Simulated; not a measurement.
# Timings for C6H17NSi: LDA, CCSD(T) and more

C6H17NSi (SMILES CC(C)N([SiH3])C(C)C) has 25 atoms, and is taken here as neutral and with spin multiplicity 1. A run at the CCSD(T)/def2-TZVPP level (497 basis functions) needed 69 s, on one NVIDIA H100 GPU and 4 threads of an AMD EPYC 7R13 (Zen 3).

Neighbour distances include: Si–N 1.72 Å, C–N 1.46 Å, C–C 1.52 to 1.53 Å, Si–H 1.49 to 1.50 Å. Single points, computed with an electronic-structure code. Each one ran with one NVIDIA H100 GPU and 4 threads of an AMD EPYC 7R13 (Zen 3).

| Method | Basis | Energy (hartree) | Correlation energy (hartree) | HOMO–LUMO gap (eV) | Dipole (D) | Wall time | Notes |
| --- | --- | --- | --- | --- | --- | --- | --- |
| LDA | def2-TZVPP (497 functions) | −579.35643 | – | 4.69 | – | 2.9 s |  |
| revPBE-D4 | def2-TZVPP (497 functions) | −583.15261 | – | 4.92 | – | 4.0 s |  |
| B97M-V | def2-TZVPP (497 functions) | −583.17577 | – | 5.38 | – | 6.5 s |  |
| r²SCAN-D4 | def2-TZVPP (497 functions) | −583.04263 | – | 5.55 | 1.37 | 6.0 s | also forces |
| BHLYP-D4 | def2-TZVPP (497 functions) | −583.08587 | – | 8.93 | – | 3.1 s |  |
| HSE06-D4 | def2-TZVPP (497 functions) | −582.75450 | – | 6.19 | – | 3.6 s |  |
| PBE0-D4 | def2-TZVPP (497 functions) | −582.78133 | – | 6.96 | – | 3.3 s |  |
| PBE-QIDH | def2-TZVPP (497 functions) | −582.64542 | – | – | – | 7.0 s | 12 frozen orbitals |
| MP2 | def2-QZVPP (979 functions) | −582.13386 | −1.49551 | – | – | 12 s | 12 frozen orbitals |
| RPA@PBE | def2-TZVPP (497 functions) | −582.91909 | −2.39077 | – | – | 3.5 s | 12 frozen orbitals |
| CCSD(T) | def2-TZVPP (497 functions) | −582.17083 | −1.55564 | – | – | 69 s | 12 frozen orbitals |

No ratio to LDA/def2-TZVPP is drawn for the higher levels, because of different settings or a GPU on a shared host.

The CCSD(T)/def2-TZVPP run was launched with `dft run in.yaml --threads 4 --pin off --events-out ev --progress --plain --max-ram 46080MiB --backend cuda --devices 0, --max-vram 37GiB`.

Each time is the wall time of a single run on a shared host, where other jobs can slow it. Other jobs may have used the GPU too. The program was a development build of December 2026, and later builds may differ in speed. Unless noted, its times include a search for a lower state from other starts. Results belong to these settings; their convergence is not shown here.
